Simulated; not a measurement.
# Timings for BeHO: PBE, CCSD(T) and more

BeHO has 3 atoms, and is taken here with a charge of +1 and with spin multiplicity 1. A run at the CCSD(T)/def2-QZVPP level (123 basis functions) needed 4.0 s, on 1 thread of an Arm Neoverse V1. Every run below took under ten seconds.

Neighbour distances: Be–O 1.38 Å, O–H 0.94 Å. Single points, computed with an electronic-structure code.

| Method | Basis | Energy (hartree) | Correlation energy (hartree) | HOMO–LUMO gap (eV) | Wall time | Hardware | Notes |
| --- | --- | --- | --- | --- | --- | --- | --- |
| LDA | 6-31G (20 functions) | −89.48357 | – | – | 0.15 s | 1 thread, Arm Neoverse V2 |  |
| PBE | 6-31G (20 functions) | −90.12651 | – | 3.29 | 0.21 s | 1 thread, Arm Neoverse V2 |  |
| r²SCAN | 6-31G (20 functions) | −90.19147 | – | – | 0.60 s | 1 thread, Arm Neoverse V2 | also forces |
| HF | STO-3G (11 functions) | −88.62471 | – | 12.68 | 0.06 s | 1 thread, Arm Neoverse V2 | density fitting; also forces |
| B3LYP | 6-31G (20 functions) | −90.24626 | – | – | 0.24 s | 1 thread, Arm Neoverse V2 |  |
| PBE0 | 6-31G (20 functions) | −90.12969 | – | 5.79 | 0.27 s | 1 thread, Arm Neoverse V2 | also forces |
| ωB97M-V | 6-31G (20 functions) | −90.21411 | – | 9.80 | 1.1 s | 1 thread, Arm Neoverse V2 | also forces |
| B2PLYP | 6-31G (20 functions) | −90.13903 | – | – | 0.33 s | 1 thread, Arm Neoverse V2 | 2 frozen orbitals |
| RPA@PBE | 6-31G (20 functions) | −89.97499 | −0.21205 | – | 0.39 s | 1 thread, Arm Neoverse V2 | 2 frozen orbitals |
| CCSD(T) | 6-31G (20 functions) | −89.92304 | −0.14858 | – | 0.18 s | 1 thread, Arm Neoverse V2 | 2 frozen orbitals; also forces |
| CCSD(T) | def2-QZVPP (123 functions) | −90.14486 | −0.29938 | – | 4.0 s | 1 thread, Arm Neoverse V1 | 2 frozen orbitals |
| BCCD(T) | 6-31G (20 functions) | −89.92312 | −0.14866 | – | 0.18 s | 1 thread, Arm Neoverse V2 | 2 frozen orbitals |
| CCSDT(Q) | 6-31G (20 functions) | −89.92392 | −0.14947 | – | 0.39 s | 1 thread, Arm Neoverse V2 | 2 frozen orbitals |
| CCSDTQ | 6-31G (20 functions) | −89.92380 | −0.14934 | – | 2.5 s | 1 thread, Arm Neoverse V2 | 2 frozen orbitals |
| CCSDTQ | cc-pVDZ (33 functions) | −90.02741 | −0.22467 | – | 3.2 s | 1 × NVIDIA H100 + 2 threads, AMD EPYC 7R13 (Zen 3) | 2 frozen orbitals |
| full CI | 6-31G (20 functions) | −89.92377 | – | – | 8.0 s | 1 thread, Arm Neoverse V2 | 2 frozen orbitals |

On like hardware and at like settings, full CI/6-31G took about 3.2 times as long as CCSDTQ/6-31G. CCSDTQ/6-31G lies 0.76 millihartree below CCSD(T)/6-31G.

The CCSD(T)/def2-QZVPP run was launched with `dft run in.yaml --threads 1 --pin off --events-out ev --progress --plain --max-ram 2393MiB`.

Times are wall-clock times, each measured once on a host shared with other jobs, which makes it rough. Other jobs may have used the GPU too. The program was a development build of December 2026, and later builds may differ in speed. Unless noted, its times include a search for a lower state from other starts. Results belong to these settings; their convergence is not shown here.
